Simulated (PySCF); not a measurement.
# How long does ωB97X take for C2H3F3S2?

C2H3F3S2 has 10 atoms, and is taken here with a charge of +1 and with spin multiplicity 2. A run at the ωB97X-D3(BJ)/ma-def2-TZVP level (275 basis functions) finished in 1.7 min in PySCF, on 1 thread of an Arm Neoverse V1. Every run below took under five minutes.

Neighbour distances: S–S 2.06 Å, C–S 1.81 to 1.83 Å, C–F 1.32 to 1.33 Å, C–H 1.10 Å. Single points, run with PySCF 2.14.0 (with in-house routines). Settings: unrestricted; density fitting. Each one ran with 1 thread of an Arm Neoverse V1.
- BP86-D3(BJ) (cc-pVDZ, 121 functions): 34 s; energy −1173.70381 hartree
- HF (ma-def2-TZVP, 275 functions): 35 s; energy −1170.72885 hartree
- ωB97X-D3(BJ) (ma-def2-TZVP, 275 functions): 1.7 min; energy −1173.85302 hartree

No ratio to BP86-D3(BJ)/cc-pVDZ is drawn for ωB97X-D3(BJ)/ma-def2-TZVP, since the runs differ in settings.

Each time is the wall time of a single run on a host shared with other jobs, which makes it rough. The results hold for the settings shown, and need not be converged.
